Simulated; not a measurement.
# CH10AlBSi2: results and run times by method

CH10AlBSi2 has 15 atoms, and is taken here as neutral and with spin multiplicity 1. A run at the r²SCAN-D4/def2-SVP level (132 basis functions) took 3.6 s, on 2 threads of an Arm Neoverse V2. Every run below took under ten seconds.

Neighbour distances include: Si–Si 2.34 Å, Al–C 2.05 Å, B–Si 1.96 Å, B–C 1.51 Å. Single points, computed with an electronic-structure code. Each run used 2 threads of an Arm Neoverse V2.

| Method | Basis | Energy (hartree) | Wall time | Notes |
| --- | --- | --- | --- | --- |
| r²SCAN-D4 | def2-SVP (132 functions) | −889.91488 | 3.6 s | no search from other starts |
| HF | STO-3G (47 functions) | −877.81581 | 0.26 s |  |

No cost ratio is given, since the runs differ in settings.

The r²SCAN-D4/def2-SVP run was launched with `dft run input.yaml --threads 2 --pin off --max-ram 4350MiB --events-out events.jsonl --progress --plain --runs-dir runs`.

Each time is the wall time of a single run on a shared host, where other jobs can slow it. The program was a development build of December 2026, and later builds may differ in speed. Unless noted, its times include a search for a lower state from other starts. Results belong to these settings; their convergence is not shown here.
